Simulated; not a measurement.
# Timings for Sn8S15: PBE, HSE06 and more

The system is a supercell of composition Sn8S15. A run at the HSE06 level (23 atoms, 1×1×1 shifted k mesh) finished in 34 s, on 8 threads of an Arm Neoverse V1, building on an earlier run. Every run below took under a minute.

Cell: 23 atoms, edges of 7.264, 7.264 and 11.402 Å, angles of 90°, 90° and 120°, 22.65 Å³ per atom. Single points with forces, computed with an electronic-structure code. Settings: a 1×1×1 shifted k mesh; no spin polarisation. Each run used 8 threads of an Arm Neoverse V1.

| Method | Basis | Gap (eV) | Largest force (eV/Å) | Wall time | Notes |
| --- | --- | --- | --- | --- | --- |
| PBE | PAW (an earlier set), 550 eV | 1.71 | 0.013 | 4.0 s |  |
| r²SCAN | PAW (an earlier set), 500 eV | 1.96 | 0.415 | 5.1 s |  |
| HSE06 | PAW (an earlier set), 420 eV | – | 0.556 | 34 s | started from an earlier run; also populations and analysis of states |

No ratio to PBE is drawn for r²SCAN or HSE06, since the runs differ in settings. At one k point in this cell, the results of HSE06 may be off.

The HSE06 run was launched with `dft run input.yaml --threads 8 --pin off --max-ram 18841MiB --backend cpu --events-out ev --progress --plain --runs-dir out`.

Times are wall-clock times, each measured once on a host shared with other jobs, which makes it rough. The times of the program are those of a development build of December 2026. Gaps lie between the cell's highest filled and lowest empty level on the k mesh. The 1×1×1 mesh is coarse, and a denser one would cost more. The results hold for the settings shown, and need not be converged.
